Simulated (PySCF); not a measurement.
# C5H11FOSi at 2 levels of theory: results, times and hardware

C5H11FOSi (SMILES FC1COCCC1[SiH3]) has 19 atoms, and is taken here as neutral and with spin multiplicity 1. An NMR calculation at the PBE0/pcSseg-1 level (198 basis functions) needed 40 s in PySCF, on 1 thread of an Arm Neoverse V1. Every run below took under a minute.

Neighbour distances include: Si–C 1.91 Å, C–F 1.38 Å, C–O 1.40 to 1.41 Å, C–C 1.52 to 1.53 Å. NMR calculation with field gradients and fields on a grid, run with PySCF 2.14.0 (with in-house routines). Settings: pcSseg-1 (198 functions); density fitting. PBE0 took 40 s on 1 thread of an Arm Neoverse V1. Result: mean C shielding 126.3 ppm, mean H shielding 28.52 ppm, HOMO–LUMO gap 8.14 eV.

Another geometry was used too. Neighbour distances include: Si–C 1.91 Å, C–F 1.38 Å, C–O 1.41 Å, C–C 1.53 to 1.55 Å. Single point, run with PySCF 2.14.0 (with in-house routines). Settings: cc-pVDZ (171 functions); density fitting; continuum solvent, chloroform. PBE took 14 s on 1 thread of an Arm Neoverse V1. Result: energy −661.10088 hartree, HOMO–LUMO gap 5.82 eV, dipole 1.73 D.

Times are wall-clock times, each measured once on a host shared with other jobs, which makes it rough. Results belong to these settings; their convergence is not shown here.
